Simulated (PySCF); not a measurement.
SeBr6: results and run times by method

SeBr6 has 7 atoms, and is taken here with a charge of −2 and with spin multiplicity 1. An NMR calculation at the PBE0/pcSseg-1 level (287 basis functions) finished in 2.4 min in PySCF, on 1 thread of an AMD EPYC 7R43 (Zen 3). Every run below took under five minutes.

Neighbour distances: Se–Br 2.61 Å. NMR calculations, computed with PySCF 2.14.0 (with in-house routines). Settings: pcSseg-1 (287 functions); density fitting. Each run used 1 thread of an AMD EPYC 7R43 (Zen 3).

Method   HOMO–LUMO gap (eV)  Wall time  Notes
PBE0     4.23                2.4 min    also field gradients, a triplet excitation and fields on a grid
ωB97X-D  7.14                2.6 min

No cost ratio is given, since the runs differ in settings.

Each time is the wall time of a single run on a shared host, where other jobs can slow it. Results belong to these settings; their convergence is not shown here.
